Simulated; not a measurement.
The cost of calculations on C7H9N

C7H9N has 17 atoms, and is taken here with a charge of +1 and with spin multiplicity 2. A run at the CCSD(T)/def2-TZVPP level (374 basis functions) took 3.2 min, on one NVIDIA H100 GPU and 2 threads of an AMD EPYC 7R13 (Zen 3). Every run below took under five minutes.

Neighbour distances: C–N 1.33 Å, C–C 1.38 to 1.50 Å, C–H 1.08 to 1.09 Å. Single points, computed with an electronic-structure code. Settings: unrestricted. Each one ran with one NVIDIA H100 GPU and 2 threads of an AMD EPYC 7R13 (Zen 3).

Method     Basis                       Energy (hartree)  Correlation energy (hartree)  Wall time  Notes
PBE-D4     def2-TZVPP (374 functions)  −326.30978        –                             15 s
r²SCAN-D4  def2-TZVPP (374 functions)  −326.53324        –                             22 s
B3LYP-D4   def2-TZVPP (374 functions)  −326.75088        –                             16 s
PBE0-D4    def2-TZVPP (374 functions)  −326.33771        –                             19 s
ωB97M-V    def2-TZVPP (374 functions)  −326.57461        –                             20 s
B2PLYP     def2-TZVPP (374 functions)  −326.42550        –                             7.0 s      8 frozen orbitals
MP2        def2-QZVPP (726 functions)  −325.96963        −1.33599                      21 s       8 frozen orbitals
CCSD(T)    def2-TZVPP (374 functions)  −325.99803        −1.37852                      3.2 min    8 frozen orbitals

No ratio to PBE-D4/def2-TZVPP is drawn for the higher levels, because of different settings or searches for a lower state. ⟨S²⟩ of the unrestricted determinant reaches 0.90, against 0.75 for a pure spin state.

The CCSD(T)/def2-TZVPP run was launched with:
    dft run in.yaml --threads 2 --pin off --events-out ev --progress --plain --max-ram 32768MiB --backend cuda --devices 0, --max-vram 18GiB

Times are wall-clock times, each measured once on a shared host, where other jobs can slow it. Other jobs may have used the GPU too. The program was a development build of December 2026, and later builds may differ in speed. Unless noted, its times include a search for a lower state from other starts. Results belong to these settings; their convergence is not shown here.
